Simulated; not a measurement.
# How long does CAM-B3LYP take for P2Te3?

The system is a crystal of composition P2Te3. A run at the CAM-B3LYP level (10 atoms, 4×4×2 k mesh) took 4.2 min, on 2 threads of an Intel Xeon 6975P-C (Granite Rapids). Every run below took under ten minutes.

Starting cell: 10 atoms, space group C2/m, edges of 3.948, 7.317 and 9.701 Å, angles of 85.1°, 90° and 105.7°, 26.88 Å³ per atom. Relaxation of cell and atoms, run with an electronic-structure code. Further output: DOS, populations and fields on a grid. Settings: plane waves to 500 eV with PAW; a 6×6×2 k mesh; no spin polarisation; started from an earlier run. r²SCAN took 8.0 min on 2 threads of an Arm Neoverse V1. Result: relaxed volume 29.31 Å³/atom, gap 0.03 eV.

Another cell: 10 atoms, space group C2/m, edges of 4.006, 7.429 and 9.864 Å, angles of 85.1°, 90° and 105.6°, 28.16 Å³ per atom. Single point with forces, stress, DOS, Bader charges, populations and fields on a grid, computed with an electronic-structure code. Settings: plane waves to 420 eV with PAW; a 4×4×2 k mesh; no spin polarisation. CAM-B3LYP took 4.2 min on 2 threads of an Intel Xeon 6975P-C (Granite Rapids). Result: gap 2.52 eV, pressure −3.2 GPa, largest force 1.538 eV/Å.

The forces show that the atoms are well away from equilibrium.

The CAM-B3LYP run was launched with `dft run input.yaml --threads 2 --pin off --max-ram 5632MiB --backend cpu --events-out ev --progress --plain --runs-dir out`.

Times are wall-clock times, each measured once on a host shared with other jobs, which makes it rough. The times of the program are those of a development build of December 2026. Gaps are read on the k mesh, which can miss the band edges. Results belong to these settings; their convergence is not shown here.
